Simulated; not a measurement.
# Timings for C4H6Na: HF and r²SCAN

C4H6Na has 11 atoms, and is taken here as neutral and with spin multiplicity 2. A run at the r²SCAN-D4/def2-SVP level (101 basis functions) finished in 4.8 s, on 2 threads of an Arm Neoverse V1. Every run below took under ten seconds.

Neighbour distances: Na–C 2.24 to 3.00 Å, C–C 1.38 to 1.49 Å, C–H 1.09 to 1.10 Å. Single points, run with an electronic-structure code. Settings: unrestricted. Each one ran with 2 threads of an Arm Neoverse V1.
- r²SCAN-D4 (def2-SVP, 101 functions; no search from other starts): 4.8 s; energy −317.93245 hartree
- HF (STO-3G, 35 functions): 0.18 s; energy −312.85823 hartree

No ratio is drawn from the two times, since the runs differ in settings. ⟨S²⟩ of the unrestricted determinant reaches 0.99, against 0.75 for a pure spin state.

The r²SCAN-D4/def2-SVP run was launched with `dft run input.yaml --threads 2 --pin off --max-ram 4350MiB --events-out events.jsonl --progress --plain --runs-dir runs`.

Each time is the wall time of a single run on a shared host, where other jobs can slow it. The program was a development build of December 2026, and later builds may differ in speed. Unless noted, its times include a search for a lower state from other starts. Results belong to these settings; their convergence is not shown here.
